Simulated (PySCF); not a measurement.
# Timings for C4H11Se: CAM-B3LYP and PBE0

C4H11Se (SMILES CC[Se+](C)C) has 16 atoms, and is taken here with a charge of +1 and with spin multiplicity 1. An NMR calculation at the PBE0/pcSseg-1 level (164 basis functions) took 18 s in PySCF, on 1 thread of an Intel Xeon at 2.8 GHz.

Neighbour distances: C–Se 1.94 to 1.97 Å, C–C 1.52 Å, C–H 1.09 Å. NMR calculation, computed with PySCF 2.14.0 (with in-house routines). Settings: pcSseg-1 (164 functions); density fitting. PBE0 took 18 s on 1 thread of an Intel Xeon at 2.8 GHz. Result: mean C shielding 157.9 ppm, mean H shielding 29.08 ppm, HOMO–LUMO gap 8.75 eV.

Neighbour distances: C–Se 1.94 to 1.97 Å, C–C 1.52 Å, C–H 1.09 Å. NMR calculation, run with PySCF 2.14.0 (with in-house routines). Settings: pcSseg-1 (164 functions); density fitting. CAM-B3LYP took 19 s on 1 thread of an Intel Xeon 6975P-C (Granite Rapids). Result: mean C shielding 155.9 ppm, mean H shielding 29.15 ppm, HOMO–LUMO gap 11.20 eV.

Times are wall-clock times, each measured once on a host shared with other jobs, which makes it rough. The results hold for the settings shown, and need not be converged.
